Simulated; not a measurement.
# Cu2As3 at 2 levels of theory: results, times and hardware

The system is a crystal of composition Cu2As3. A run at the r²SCAN level (5 atoms, 9×9×5 k mesh) finished in 33 s, on 4 threads of an Intel Xeon at 2.5 GHz (Skylake/Cascade Lake). Every run below took under a minute.

Cell: 5 atoms, space group P-3m1, edges of 4.057, 4.057 and 6.090 Å, angles of 90°, 90° and 120°, 17.36 Å³ per atom. Single points with forces and stress, computed with an electronic-structure code. Settings: no spin polarisation.
- PBE (plane waves to 420 eV with PAW; 8×8×5 mesh; also fields on a grid): 4.5 s on 2 threads of an AMD EPYC 7R43 (Zen 3); no gap, pressure 0.9 GPa, largest force 0.037 eV/Å
- r²SCAN (plane waves to 600 eV with PAW; 9×9×5 mesh): 33 s on 4 threads of an Intel Xeon at 2.5 GHz (Skylake/Cascade Lake); no gap, pressure −1.6 GPa, largest force 0.078 eV/Å

No cost ratio is given, since the runs differ in hardware and settings.

The r²SCAN run was launched with `dft run input.yaml --threads 4 --pin off --max-ram 14336MiB --backend cpu --events-out ev --progress --plain --runs-dir out`.

Each time is the wall time of a single run on a host shared with other jobs, which makes it rough. The times of the program are those of a development build of December 2026. Results belong to these settings; their convergence is not shown here.
